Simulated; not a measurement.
# Timings for CH4GeLi: PBE0, CCSD(T) and more

CH4GeLi (SMILES [Li][GeH-][CH3]) has 7 atoms, and is taken here with a charge of −1 and with spin multiplicity 1. A run at the CCSD(T)/def2-SVPD level (102 basis functions) took 9.9 s, on 2 threads of an Arm Neoverse V2. Every run below took under a minute.

Neighbour distances: Ge–C 2.05 Å, Li–Ge 2.63 Å, Ge–H 1.61 Å, C–H 1.10 to 1.11 Å. Single points, computed with an electronic-structure code. Hardware for each run: 2 threads of an Arm Neoverse V2.
- PBE0 (def2-TZVPD, 144 functions; also forces): 2.2 s; energy −2124.70426 hartree, HOMO–LUMO gap 1.57 eV
- MP2 (def2-TZVPPD, 181 functions; 10 frozen orbitals): 6.0 s; energy −2123.48508 hartree, correlation energy −0.50286 hartree
- CCSD(T) (def2-SVPD, 102 functions; 10 frozen orbitals): 9.9 s; energy −2123.14042 hartree, correlation energy −0.47391 hartree

No ratio to PBE0/def2-TZVPD is drawn for MP2/def2-TZVPPD or CCSD(T)/def2-SVPD, since the runs differ in settings. The highest filled level lies above zero in at least one run, where the extra charge is then held only by the finite basis.

The CCSD(T)/def2-SVPD run was launched with `dft run input.yaml --threads 2 --pin off --max-ram 4350MiB --events-out events.jsonl --progress --plain --runs-dir runs`.

Times are wall-clock times, each measured once on a shared host, where other jobs can slow it. The times of the program are those of a development build of December 2026. Unless noted, its times include a search for a lower state from other starts. The results hold for the settings shown, and need not be converged.
